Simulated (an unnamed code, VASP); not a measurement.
What PBE and HSE06 cost for PbGe3Te4

The system is a crystal of composition PbGe3Te4. A run at the HSE06 level (8 atoms, 2×2×4 k mesh) finished in 3.1 min in the unnamed code, on 4 threads of an Arm Neoverse V1.

Cell: 8 atoms, space group Cm, edges of 7.584, 7.584 and 4.504 Å, angles of 93.3°, 93.3° and 69.2°, 30.19 Å³ per atom. Single points with forces, stress and bands on a path, computed with the unnamed code. Settings: no spin polarisation. Each one ran with 4 threads of an Arm Neoverse V1.

Method  Basis        k mesh  Gap (eV)  Pressure (GPa)  Largest force (eV/Å)  Wall time  Notes
PBE     PAW, 420 eV  4×4×6   0.63      0.8             0.185                 38 s       also fields on a grid
r²SCAN  PAW, 500 eV  4×4×6   0.84      0.0             0.004                 44 s
HSE06   PAW, 420 eV  2×2×4   1.16      −0.3            0.108                 3.1 min
PBE0    PAW, 420 eV  2×2×4   1.74      −0.3            0.126                 3.2 min    also fields on a grid

No ratio to PBE is drawn for r²SCAN, HSE06 or PBE0, since the runs differ in settings.

The cell is the same as above. Single points with forces and stress, computed with VASP 6.6.1. Settings: no spin polarisation.

Method  Basis                         k mesh  Gap (eV)  Pressure (GPa)  Largest force (eV/Å)  Hardware
PBE     PAW (Ge_d, Pb_d, Te), 500 eV  4×4×6   0.63      0.8             0.197                 1 MPI rank, AMD EPYC (Zen 5)
r²SCAN  PAW (Ge_d, Pb_d, Te), 550 eV  4×4×6   0.83      0.0             0.013                 1 MPI rank, AMD EPYC (Zen 5)
PBE0    PAW (Ge_d, Pb_d, Te), 410 eV  2×2×4   1.77      −0.7            0.123                 4 MPI ranks, Intel Xeon Platinum 8488C (Sapphire Rapids)

Starting cell: 8 atoms, space group Cm, edges of 7.614, 7.614 and 4.469 Å, angles of 92.2°, 92.2° and 69.6°, 30.32 Å³ per atom. Relaxation of cell and atoms, computed with the unnamed code. Settings: plane waves to 500 eV with PAW; a 4×4×6 k mesh; no spin polarisation. r²SCAN took 5.6 min on 4 threads of an Arm Neoverse V1. Result: relaxed volume 30.19 Å³/atom, gap 0.84 eV.

The HSE06 run was launched with:
    dft run input.yaml --threads 4 --pin off --max-ram 6451MiB --backend cpu --events-out ev --progress --plain --runs-dir out

Times are wall-clock times, each measured once on a host shared with other jobs, which makes it rough. The unnamed code was a development build of December 2026, and later builds may differ in speed. Gaps are read on the k mesh, which can miss the band edges. Results belong to these settings; their convergence is not shown here.
